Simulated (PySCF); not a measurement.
C2H4, SMILES `C=C`.

Level of theory: B3LYP/6-31G* (PySCF), at a geometry from GFN2-xTB.

Coordinates in Å:

```
C1      -0.6582    0.0000    0.0000
C2       0.6582    0.0000    0.0000
H3      -1.2293   -0.9140    0.0000
H4      -1.2293    0.9140    0.0000
H5       1.2293    0.9140    0.0000
H6       1.2293   -0.9140    0.0000
```

[The picture that belongs here is missing.]

Leading natural transition orbital pair of S₂ (full linear response singlet states); the surfaces enclose about 78 % of each orbital's density.

### What kind of excitation is it, and where does it lie?

8.55 eV (145 nm), f = 0.000 (dark); the leading pair carries 99 %; hole on C1 and C2 (24 % each) and H3, H4, H5 and H6 (13 % each), electron on C1 and C2 (40 % each); their centroids lie 0.0 Å apart. In canonical orbitals it is mainly HOMO−1 → LUMO (99 %). The HOMO–LUMO gap is 7.92 eV.
